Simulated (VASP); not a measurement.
# Timings for CP4: PBE and r²SCAN

The system is a crystal of composition CP4. A run at the r²SCAN level (5 atoms, 10×10×10 k mesh) needed 19 min in VASP, with 1 MPI rank on an AMD EPYC 9R14 (Zen 4).

Cell: 5 atoms, space group Immm, edges of 4.871 Å, angles of 117.5°, 118.3° and 93.7°, 16.82 Å³ per atom. Single points with forces and stress, computed with VASP 6.6.1. Settings: a 10×10×10 k mesh; no spin polarisation.
- PBE (plane waves to 520 eV with PAW (C, P)): 2.2 min with 1 MPI rank on an Intel Xeon (Emerald Rapids); no gap, pressure −0.2 GPa, largest force 0.073 eV/Å
- r²SCAN (plane waves to 660 eV with PAW (C, P)): 19 min with 1 MPI rank on an AMD EPYC 9R14 (Zen 4); no gap, pressure −2.1 GPa, largest force 0.550 eV/Å

No cost ratio is given, since the runs differ in hardware and settings. The time of r²SCAN includes a first step with PBE, which took 4.5 min.

Each step of the r²SCAN run was launched with `mpirun -np 1 vasp_std > vasp.out`.

Times are wall-clock times, each measured once on a shared host, where other jobs can slow it. Results belong to these settings; their convergence is not shown here.
